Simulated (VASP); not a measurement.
# Timings for CmI3: PBE and r²SCAN

The system is a crystal of composition CmI3. A run at the r²SCAN level (4 atoms, 8×8×8 k mesh) needed 58 min in VASP, with 1 MPI rank on an AMD EPYC (Zen 5).

Cell: 4 atoms, space group Fm-3m, edges of 5.749 Å, angles of 60°, 33.58 Å³ per atom. Single points, computed with VASP 6.6.1. Settings: an 8×8×8 k mesh.

| Method | Basis | Gap (eV) | Pressure (GPa) | Net moment (μB) | Wall time | Hardware | Notes |
| --- | --- | --- | --- | --- | --- | --- | --- |
| PBE | PAW (Cm, I), 500 eV | none | −1.2 | – | 4.3 min | 1 MPI rank, Intel Xeon | no spin polarisation; also fields on a grid |
| r²SCAN | PAW (Cm, I), 800 eV | 1.20 | −0.3 | 7.00 | 58 min | 1 MPI rank, AMD EPYC (Zen 5) | spin-polarised; also populations |

No cost ratio is given, since the runs differ in hardware and settings. The time of r²SCAN includes a first step with PBE, which took 21 min.

Each step of the r²SCAN run was launched with `mpirun -np 1 vasp_std > vasp.out`.

Times are wall-clock times, each measured once on a host shared with other jobs, which makes it rough. Gaps are read on the k mesh, which can miss the band edges. Some runs may not have reached the lowest state. The results hold for the settings shown, and need not be converged.
